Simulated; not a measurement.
# The cost of calculations on C2HClF

C2HClF has 5 atoms, and is taken here as neutral and with spin multiplicity 2. A run at the CCSD(T)/def2-TZVPP level (149 basis functions) finished in 93 s, on 2 threads of an Arm Neoverse V2.

Neighbour distances: C–Cl 1.65 Å, C–F 1.34 Å, C–C 1.31 Å, C–H 1.08 Å. Single points, run with an electronic-structure code. Settings: def2-TZVPP (149 functions); unrestricted. Each run used 2 threads of an Arm Neoverse V2.
- PBE-D4: 2.5 s; energy −636.45530 hartree
- r²SCAN-D4: 6.0 s; energy −636.71402 hartree
- B3LYP-D4: 3.0 s; energy −636.84757 hartree
- PBE0-D4: 3.3 s; energy −636.49054 hartree
- ωB97M-V: 9.5 s; energy −636.74777 hartree
- CCSD(T) (8 frozen orbitals): 93 s; energy −636.01352 hartree, correlation energy −0.77433 hartree

No ratio to PBE-D4 is drawn for the higher levels, because of different settings or searches for a lower state. ⟨S²⟩ of the unrestricted determinant reaches 0.95, against 0.75 for a pure spin state.

The CCSD(T) run was launched with `dft run in.yaml --threads 2 --pin off --events-out ev --progress --plain --max-ram 4352MiB`.

Times are wall-clock times, each measured once on a shared host, where other jobs can slow it. The times of the program are those of a development build of December 2026. Unless noted, its times include a search for a lower state from other starts. Results belong to these settings; their convergence is not shown here.
